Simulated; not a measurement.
# NaAlS2: results and run times by method

The system is a crystal of composition NaAlS2. A run at the G₀W₀@PBE level (4 atoms, 4×4×4 k mesh) finished in 13 min, on 2 threads of an Arm Neoverse N1.

Cell: 4 atoms, space group R3m, edges of 7.563 Å, angles of 29.5°, 23.22 Å³ per atom. Single points, run with an electronic-structure code. Settings: no spin polarisation.
- r²SCAN (plane waves to 500 eV with PAW; 6×6×6 mesh; also forces and stress): 3.8 s on 4 threads of an Arm Neoverse V2; gap 1.25 eV, pressure 0.0 GPa, largest force 0.004 eV/Å
- HSE06 (plane waves to 420 eV with PAW; 4×4×4 mesh; also forces and stress): 15 s on 4 threads of an Arm Neoverse V2; gap 1.71 eV, pressure 0.1 GPa, largest force 0.049 eV/Å
- G₀W₀@HSE06 (plane waves to 420 eV with PAW; 4×4×4 mesh; 349 empty bands; screening to 140 eV; contour deformation): 20 min on 2 threads of an Arm Neoverse N1; gap 2.81 eV
- G₀W₀@PBE (plane waves to 420 eV with PAW; 4×4×4 mesh; 349 empty bands; screening to 140 eV; contour deformation): 13 min on 2 threads of an Arm Neoverse N1; gap 2.35 eV

No ratio to r²SCAN is drawn for HSE06, G₀W₀@HSE06 or G₀W₀@PBE, since the runs differ in hardware or settings. The 2.81 eV of G₀W₀@HSE06 is a quasiparticle gap; its starting point has 1.71 eV.

The G₀W₀@PBE run was launched with `dft run input.yaml --threads 2 --pin off --max-ram 3686MiB --backend cpu --events-out ev --progress --plain --runs-dir out`.

Each time is the wall time of a single run on a shared host, where other jobs can slow it. The times of the program are those of a development build of December 2026. Gaps are read on the k mesh, which can miss the band edges. Results belong to these settings; their convergence is not shown here.
